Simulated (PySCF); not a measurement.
# C3H6NO at 2 levels of theory: results, times and hardware

C3H6NO (SMILES [CH2]CC(N)=O) has 11 atoms, and is taken here as neutral and with spin multiplicity 2. A run at the M06-2X/def2-TZVP level (191 basis functions) needed 30 s in PySCF, on 1 thread of an Arm Neoverse V2.

Neighbour distances include: C–O 1.21 Å, C–N 1.36 Å, C–C 1.48 to 1.54 Å, N–H 1.01 Å. Single points, computed with PySCF 2.14.0 (with in-house routines). Settings: unrestricted; density fitting. Each one ran with 1 thread of an Arm Neoverse V2.
- LC-ωPBE (def2-SVPD, 151 functions): 13 s; energy −247.54775 hartree, dipole 3.86 D
- M06-2X (def2-TZVP, 191 functions): 30 s; energy −247.84504 hartree, dipole 3.75 D

No cost ratio is given, since the runs differ in settings.

Each time is the wall time of a single run on a host shared with other jobs, which makes it rough. The results hold for the settings shown, and need not be converged.
